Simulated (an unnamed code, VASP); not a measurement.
CaCdF4: PBEsol and r²SCAN

The system is a crystal of composition CaCdF4. A relaxation of cell and atoms at the r²SCAN+rVV10 level (6 atoms, 6×6×6 k mesh) finished in 1.8 h in VASP, with 1 MPI rank on an AMD EPYC (Zen 5).

Starting cell: 6 atoms, space group I422, edges of 4.704 Å, angles of 113°, 113° and 102.5°, 13.21 Å³ per atom. Relaxation of cell and atoms, computed with VASP 6.6.1. Settings: plane waves to 660 eV with PAW (Ca_sv, Cd, F); a 6×6×6 k mesh; no spin polarisation. r²SCAN+rVV10 took 1.8 h with 1 MPI rank on an AMD EPYC (Zen 5). Result: relaxed volume 13.00 Å³/atom, gap 3.90 eV.

The time of r²SCAN+rVV10 includes a first relaxation with PBE, which took 13 min.

Starting cell: 6 atoms, space group I4, edges of 5.274 Å, angles of 98.9°, 98.9° and 133.7°, 16.25 Å³ per atom. Relaxation of cell and atoms, computed with the unnamed code. Further output: fields on a grid. Settings: plane waves to 420 eV with PAW; a 6×6×6 k mesh; no spin polarisation; PBEsol. Result: relaxed volume 13.21 Å³/atom, gap 2.80 eV.

Each step of the r²SCAN+rVV10 run was launched with:
    mpirun -np 1 vasp_std > vasp.out

Each time is the wall time of a single run on a host shared with other jobs, which makes it rough. The unnamed code was a development build of December 2026. Gaps are read on the k mesh, which can miss the band edges. Results belong to these settings; their convergence is not shown here.
